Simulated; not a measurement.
How long does CCSD(T) take for C4H12O4Zr?

C4H12O4Zr (SMILES C[O][Zr]([O]C)([O]C)[O]C) has 21 atoms, and is taken here as neutral and with spin multiplicity 1. A run at the CCSD(T)/def2-TZVPP level (472 basis functions) needed 44 s, on one NVIDIA H100 GPU and 4 threads of an AMD EPYC 7R13 (Zen 3). Every run below took under a minute.

Neighbour distances: Zr–O 1.93 Å, C–O 1.38 Å, C–H 1.10 Å. Single points, run with an electronic-structure code. Settings: core potential. Each run used one NVIDIA H100 GPU and 4 threads of an AMD EPYC 7R13 (Zen 3).

Method      Basis                       Energy (hartree)  Correlation energy (hartree)  HOMO–LUMO gap (eV)  Wall time  Notes
LDA         def2-TZVPP (472 functions)  −504.25616        –                             5.46                3.6 s
revPBE-D4   def2-TZVPP (472 functions)  −507.94771        –                             5.43                3.4 s
B97M-V      def2-TZVPP (472 functions)  −507.93775        –                             5.92                6.0 s
r²SCAN-D4   def2-TZVPP (472 functions)  −507.79933        –                             6.34                3.6 s      also forces
HSE06-D4    def2-TZVPP (472 functions)  −507.46996        –                             6.87                4.7 s
PBE0-D4     def2-TZVPP (472 functions)  −507.49534        –                             7.61                4.2 s
r²SCAN0-D4  def2-TZVPP (472 functions)  −507.69586        –                             8.21                4.6 s
B2PLYP      def2-TZVPP (472 functions)  −507.59402        –                             –                   4.8 s      8 frozen orbitals
MP2         def2-QZVPP (897 functions)  −507.06436        −2.17032                      –                   7.0 s      8 frozen orbitals
RPA@PBE     def2-TZVPP (472 functions)  −507.88867        −3.15124                      –                   4.0 s      8 frozen orbitals
CCSD(T)     def2-TZVPP (472 functions)  −506.99369        −2.12616                      –                   44 s       8 frozen orbitals

No ratio to LDA/def2-TZVPP is drawn for the higher levels, because of different settings or a GPU on a shared host.

The CCSD(T)/def2-TZVPP run was launched with:
    dft run in.yaml --threads 4 --pin off --events-out ev --progress --plain --max-ram 46080MiB --backend cuda --devices 0, --max-vram 37GiB

Times are wall-clock times, each measured once on a shared host, where other jobs can slow it. Other jobs may have used the GPU too. The times of the program are those of a development build of December 2026. Unless noted, its times include a search for a lower state from other starts. Results belong to these settings; their convergence is not shown here.
